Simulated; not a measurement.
# Timings for C9H11InO2: PBE, MP2 and more

C9H11InO2 has 23 atoms, and is taken here as neutral and with spin multiplicity 1. A run at the MP2/def2-SVP level (235 basis functions) took 8.5 s, on 4 threads of an Arm Neoverse V2, building on an earlier run.

Neighbour distances include: In–O 2.20 Å, In–C 2.15 Å, C–O 1.28 Å, C–C 1.39 to 1.49 Å. Single points, run with an electronic-structure code. Settings: no search from other starts; core potential; started from an earlier run. Hardware for each run: 4 threads of an Arm Neoverse V2.
- PBE-D4 (def2-TZVP, 457 functions): 9.0 s; energy −689.79741 hartree, HOMO–LUMO gap 2.72 eV
- r²SCAN-D4 (def2-TZVP, 457 functions; also forces): 19 s; energy −690.18862 hartree, HOMO–LUMO gap 2.97 eV, dipole 1.59 D
- BHLYP-D4 (def2-TZVP, 457 functions): 21 s; energy −690.02792 hartree, HOMO–LUMO gap 6.01 eV
- PBE0-D4 (def2-TZVP, 457 functions): 20 s; energy −689.81714 hartree, HOMO–LUMO gap 4.35 eV
- r²SCANh-D4 (def2-TZVP, 457 functions): 27 s; energy −690.14508 hartree, HOMO–LUMO gap 3.59 eV
- MP2 (def2-SVP, 235 functions; 15 frozen orbitals): 8.5 s; energy −687.44027 hartree, correlation energy −1.65653 hartree

No ratio to PBE-D4/def2-TZVP is drawn for the higher levels, because of different settings or a start from an earlier run.

The MP2/def2-SVP run was launched with `dft run in.yaml --threads 4 --pin off --events-out ev --progress --plain --max-ram 6963MiB`.

Each time is the wall time of a single run on a host shared with other jobs, which makes it rough. The program was a development build of December 2026, and later builds may differ in speed. The results hold for the settings shown, and need not be converged.
